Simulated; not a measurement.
# CrO3 at 8 levels of theory: results, times and hardware

CrO3 has 4 atoms, and is taken here with a charge of +1 and with spin multiplicity 2. A run at the RPA@PBE/def2-TZVP level (138 basis functions) needed 8.0 s, on 2 threads of an Arm Neoverse V1, building on an earlier run. Every run below took under ten seconds.

Neighbour distances: Cr–O 1.53 to 1.85 Å, O–O 1.32 Å. Single points, run with an electronic-structure code. Settings: def2-TZVP (138 functions); unrestricted; no search from other starts; started from an earlier run. Each run used 2 threads of an Arm Neoverse V1.

| Method | Energy (hartree) | Correlation energy (hartree) | Wall time | Notes |
| --- | --- | --- | --- | --- |
| PBE-D4 | −1269.44028 | – | 4.9 s | also forces |
| r²SCAN-D4 | −1269.73459 | – | 9.5 s |  |
| HF | −1267.53840 | – | 8.0 s |  |
| B3LYP-D4 | −1269.85476 | – | 7.0 s |  |
| LC-ωPBE | −1269.49524 | – | 9.5 s |  |
| PBE0-D4 | −1269.38043 | – | 7.0 s |  |
| MP2 | −1268.58112 | −1.04272 | 7.0 s | 8 frozen orbitals |
| RPA@PBE | −1269.11706 | −1.81830 | 8.0 s | 8 frozen orbitals |

No ratio to PBE-D4 is drawn for the higher levels, since the runs differ in settings. ⟨S²⟩ of the unrestricted determinant reaches 2.72, against 0.75 for a pure spin state.

The RPA@PBE run was launched with `dft run in.yaml --threads 2 --pin off --events-out ev --progress --plain --max-ram 4352MiB`.

Times are wall-clock times, each measured once on a shared host, where other jobs can slow it. The program was a development build of December 2026, and later builds may differ in speed. Results belong to these settings; their convergence is not shown here.
